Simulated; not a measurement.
# C2H6GeOS: results and run times by method

C2H6GeOS has 11 atoms, and is taken here with a charge of +1 and with spin multiplicity 2. A run at the B2PLYP/cc-pVTZ level (251 basis functions) finished in 45 s, on 4 threads of an Arm Neoverse V2. Every run below took under a minute.

Neighbour distances include: Ge–C 1.98 Å, C–S 1.62 Å, C–O 1.34 Å, C–C 1.48 Å. Single point, computed with an electronic-structure code. Settings: 6-31G (79 functions); unrestricted. BCCD(T) (17 frozen orbitals) took 14 s on 4 threads of an Arm Neoverse V2. Result: energy −2626.80505 hartree, correlation energy −0.59645 hartree.

Another geometry was used too. Neighbour distances include: Ge–C 2.13 Å, C–S 1.61 Å, C–O 0.80 Å, C–C 1.84 Å. The geometry need not be a minimum. Single point, computed with an electronic-structure code. Settings: cc-pVTZ (251 functions); unrestricted. B2PLYP (17 frozen orbitals) took 45 s on 4 threads of an Arm Neoverse V2. Result: energy −2628.21056 hartree.

The B2PLYP/cc-pVTZ run was launched with `dft run in.yaml --threads 4 --pin off --events-out ev --progress --plain --max-ram 10444MiB`.

Each time is the wall time of a single run on a shared host, where other jobs can slow it. The program was a development build of December 2026, and later builds may differ in speed. Unless noted, its times include a search for a lower state from other starts. The results hold for the settings shown, and need not be converged.
